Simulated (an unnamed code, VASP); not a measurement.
FeP3: results and run times by method

The system is a crystal of composition FeP3. A run at the r²SCAN level (8 atoms, 3×3×3 k mesh) took 5.0 min in VASP, with 1 MPI rank on an Intel Xeon Platinum 8488C (Sapphire Rapids).

Starting cell: 8 atoms, space group R-3m, edges of 4.719 Å, angles of 89.8°, 13.13 Å³ per atom. Relaxation of cell and atoms, run with the unnamed code. Further output: populations and fields on a grid. Settings: plane waves to 420 eV with PAW; a 12×12×12 k mesh; spin-polarised; PBEsol. Result: relaxed volume 13.17 Å³/atom, no gap, net moment 1.63 μB.

Another cell: 8 atoms, space group R-3m, edges of 5.401 Å, angles of 86.1°, 19.56 Å³ per atom. Single point with forces, stress and populations, run with VASP 6.6.1. Settings: plane waves to 660 eV with PAW (Fe, P); a 3×3×3 k mesh; spin-polarised. r²SCAN took 5.0 min with 1 MPI rank on an Intel Xeon Platinum 8488C (Sapphire Rapids). Result: no gap, pressure −7.1 GPa, largest force 0.941 eV/Å, net moment 6.37 μB.

The forces show that the atoms are well away from equilibrium. The time of r²SCAN includes a first step with PBE, which took 90 s. A busy host probably lengthened the run of r²SCAN.

Each step of the r²SCAN run was launched with:
    mpirun -np 1 vasp_std > vasp.out

Each time is the wall time of a single run on a shared host, where other jobs can slow it. The results hold for the settings shown, and need not be converged.
